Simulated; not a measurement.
# Timings for BSiH4SOCl: PBE, CCSD(T) and more

BSiH4SOCl (SMILES OB(S)[SiH2]Cl) has 9 atoms, and is taken here as neutral and with spin multiplicity 1. A run at the CCSD(T)/def2-TZVPP level (244 basis functions) finished in 56 s, on 4 threads of an Intel Xeon Platinum 8581C (Emerald Rapids). Every run below took under a minute.

Neighbour distances include: Si–Cl 2.06 Å, B–S 1.80 Å, B–Si 2.03 Å, B–O 1.36 Å. Single points, computed with an electronic-structure code. Each one ran with 4 threads of an Intel Xeon Platinum 8581C (Emerald Rapids).

| Method | Basis | Energy (hartree) | Correlation energy (hartree) | HOMO–LUMO gap (eV) | Dipole (D) | Wall time | Notes |
| --- | --- | --- | --- | --- | --- | --- | --- |
| PBE-D4 | def2-TZVPP (244 functions) | −1249.94281 | – | 4.83 | 2.66 | 1.6 s | also forces |
| r²SCAN-D4 | def2-TZVPP (244 functions) | −1250.43255 | – | 5.31 | 2.75 | 2.7 s | also forces |
| PBE0-D4 | def2-TZVPP (244 functions) | −1250.04657 | – | 6.91 | – | 2.1 s |  |
| ωB97M-V | def2-TZVPP (244 functions) | −1250.46444 | – | 11.08 | 2.71 | 6.5 s | also forces |
| ωB97X-V | def2-TZVPP (244 functions) | −1250.36176 | – | 11.41 | – | 4.6 s |  |
| B2PLYP | def2-TZVPP (244 functions) | −1250.11430 | – | – | – | 3.3 s | 17 frozen orbitals |
| MP2 | def2-QZVPP (444 functions) | −1248.97722 | −0.89434 | – | – | 12 s | 17 frozen orbitals |
| CCSD(T) | def2-TZVPP (244 functions) | −1248.96188 | −0.91640 | – | – | 56 s | 17 frozen orbitals |

At the same numerical settings on the same kind of machine, r²SCAN-D4/def2-TZVPP took about 1.7 times as long as PBE-D4/def2-TZVPP, and ωB97M-V/def2-TZVPP about 4.2 times. No ratio to PBE-D4/def2-TZVPP is drawn for the other higher levels, since the runs differ in settings.

The CCSD(T)/def2-TZVPP run was launched with `dft run in.yaml --threads 4 --pin off --events-out ev --progress --plain --max-ram 10444MiB`.

Each time is the wall time of a single run on a host shared with other jobs, which makes it rough. The times of the program are those of a development build of December 2026. Unless noted, its times include a search for a lower state from other starts. The results hold for the settings shown, and need not be converged.
